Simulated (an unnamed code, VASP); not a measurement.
# How long does r²SCAN take for Si16P?

The system is a supercell of composition Si16P. A relaxation of the atoms at the r²SCAN level (17 atoms, 2×2×2 k mesh) took 2.9 min in the unnamed code, on 4 threads of an Arm Neoverse V2.

Starting cell: 17 atoms, edges of 7.679 Å, angles of 60°, 18.84 Å³ per atom. Relaxation of the atoms, run with the unnamed code. Settings: plane waves to 500 eV with PAW (an earlier set); a 2×2×2 k mesh; spin-polarised. r²SCAN took 2.9 min on 4 threads of an Arm Neoverse V2. Result: no gap, net moment 0.50 μB.

Starting cell: 17 atoms, edges of 7.679 Å, angles of 60°, 18.84 Å³ per atom. Its atoms' positions may differ from those above. Relaxation of the atoms, computed with VASP 6.6.1. Further output: populations. Settings: plane waves to 450 eV with PAW (P, Si); a 2×2×2 k mesh; spin-polarised; LDA; 1 MPI rank on an AMD EPYC (Zen 5). Result: no gap.

The r²SCAN run was launched with `dft run input.yaml --threads 4 --pin off --max-ram 10240MiB --backend cpu --events-out ev --progress --plain --runs-dir out`.

Times are wall-clock times, each measured once on a host shared with other jobs, which makes it rough. The times of the unnamed code are those of a development build of December 2026. The 2×2×2 mesh is coarse, and a denser one would cost more. Results belong to these settings; their convergence is not shown here.
